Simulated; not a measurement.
# What BLYP and CCSD(T) cost for CH3FS2

CH3FS2 (SMILES FCSS) has 7 atoms, and is taken here as neutral and with spin multiplicity 1. A run at the CCSD(T)/def2-TZVPP level (188 basis functions) finished in 46 s, on 2 threads of an Arm Neoverse V2. Every run below took under a minute.

Neighbour distances include: S–S 2.04 Å, C–S 1.79 Å, C–F 1.37 Å, S–H 1.35 Å. Single points, computed with an electronic-structure code. Each run used 2 threads of an Arm Neoverse V2.

| Method | Basis | Energy (hartree) | Correlation energy (hartree) | HOMO–LUMO gap (eV) | Dipole (D) | Wall time | Notes |
| --- | --- | --- | --- | --- | --- | --- | --- |
| BLYP-D4 | def2-TZVPP (188 functions) | −936.20184 | – | 4.41 | – | 1.8 s |  |
| revPBE-D4 | def2-TZVPP (188 functions) | −936.04932 | – | 4.47 | – | 1.8 s |  |
| B97M-V | def2-TZVPP (188 functions) | −935.97873 | – | 5.09 | – | 8.5 s |  |
| r²SCAN-D4 | def2-TZVPP (188 functions) | −936.10156 | – | 4.91 | 0.77 | 4.5 s | also forces |
| BHLYP-D4 | def2-TZVPP (188 functions) | −936.15676 | – | 8.84 | – | 2.2 s |  |
| HSE06-D4 | def2-TZVPP (188 functions) | −935.78397 | – | 5.87 | – | 2.6 s |  |
| PBE0-D4 | def2-TZVPP (188 functions) | −935.80513 | – | 6.65 | – | 2.4 s |  |
| B2PLYP | def2-TZVPP (188 functions) | −935.87449 | – | – | – | 4.1 s | 12 frozen orbitals |
| MP2 | def2-QZVPP (344 functions) | −935.05814 | −0.83851 | – | – | 12 s | 12 frozen orbitals |
| RPA@PBE | def2-TZVPP (188 functions) | −935.38811 | −1.25167 | – | – | 3.4 s | 12 frozen orbitals |
| CCSD(T) | def2-TZVPP (188 functions) | −935.03522 | −0.84469 | – | – | 46 s | 12 frozen orbitals |

On like hardware and at like settings, B2PLYP/def2-TZVPP took about 2.3 times as long as BLYP-D4/def2-TZVPP, RPA@PBE/def2-TZVPP about 1.9 times and CCSD(T)/def2-TZVPP about 26 times. No ratio to BLYP-D4/def2-TZVPP is drawn for r²SCAN-D4/def2-TZVPP or MP2/def2-QZVPP, since the runs differ in settings.

The CCSD(T)/def2-TZVPP run was launched with `dft run in.yaml --threads 2 --pin off --events-out ev --progress --plain --max-ram 4352MiB`.

Times are wall-clock times, each measured once on a shared host, where other jobs can slow it. The program was a development build of December 2026, and later builds may differ in speed. Unless noted, its times include a search for a lower state from other starts. The results hold for the settings shown, and need not be converged.
